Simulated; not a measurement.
The cost of calculations on Si2N2H8

Si2N2H8 has 12 atoms, and is taken here with a charge of +1 and with spin multiplicity 2. A run at the PBE0/def2-TZVPD level (232 basis functions) finished in 18 s, on 2 threads of an Arm Neoverse V1. Every run below took under a minute.

Neighbour distances: Si–N 1.72 to 1.74 Å, Si–H 1.49 to 1.50 Å, N–H 1.01 to 1.02 Å. Single point, run with an electronic-structure code. Settings: def2-TZVPD (232 functions); unrestricted. PBE0 took 18 s on 2 threads of an Arm Neoverse V1. Result: energy −692.72590 hartree.

Another geometry was used too. Neighbour distances: Si–N 1.36 to 1.97 Å, Si–H 1.22 to 1.69 Å, N–H 0.83 Å. No bond of normal length joins Si2N2H5, H, H and H, which come within 1.36 Å. The geometry need not be a minimum. Single point with forces, computed with an electronic-structure code. Settings: aug-cc-pVTZ (376 functions); unrestricted. PBE took 12 s on 4 threads of an Arm Neoverse V2. Result: energy −692.29313 hartree.

The PBE0/def2-TZVPD run was launched with:
    dft run input.yaml --threads 2 --pin off --max-ram 5220MiB --events-out events.jsonl --progress --plain --runs-dir runs

Each time is the wall time of a single run on a shared host, where other jobs can slow it. The times of the program are those of a development build of December 2026. Unless noted, its times include a search for a lower state from other starts. Results belong to these settings; their convergence is not shown here.
